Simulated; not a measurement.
# What HF and r²SCAN cost for CH4GaInSi

CH4GaInSi has 8 atoms, and is taken here as neutral and with spin multiplicity 1. A run at the r²SCAN-D4/def2-SVP level (110 basis functions) finished in 1.5 s, on 2 threads of an Intel Xeon Platinum 8375C (Ice Lake).

Neighbour distances: Si–C 1.79 Å, C–H 1.08 to 1.09 Å. No bond of normal length joins its 5 pieces, which come within 2.38 Å. Single points, computed with an electronic-structure code. Hardware for each run: 2 threads of an Intel Xeon Platinum 8375C (Ice Lake).

| Method | Basis | Energy (hartree) | HOMO–LUMO gap (eV) | Wall time | Notes |
| --- | --- | --- | --- | --- | --- |
| r²SCAN-D4 | def2-SVP (110 functions) | −2444.51432 | 2.40 | 1.5 s | no search from other starts; core potential |
| HF | STO-3G (63 functions) | −7908.67983 | – | 3.3 s |  |

No ratio is drawn from the two times, since the runs differ in settings.

The r²SCAN-D4/def2-SVP run was launched with `dft run input.yaml --threads 2 --pin off --max-ram 4350MiB --events-out events.jsonl --progress --plain --runs-dir runs`.

Each time is the wall time of a single run on a shared host, where other jobs can slow it. The times of the program are those of a development build of December 2026. Unless noted, its times include a search for a lower state from other starts. Results belong to these settings; their convergence is not shown here.
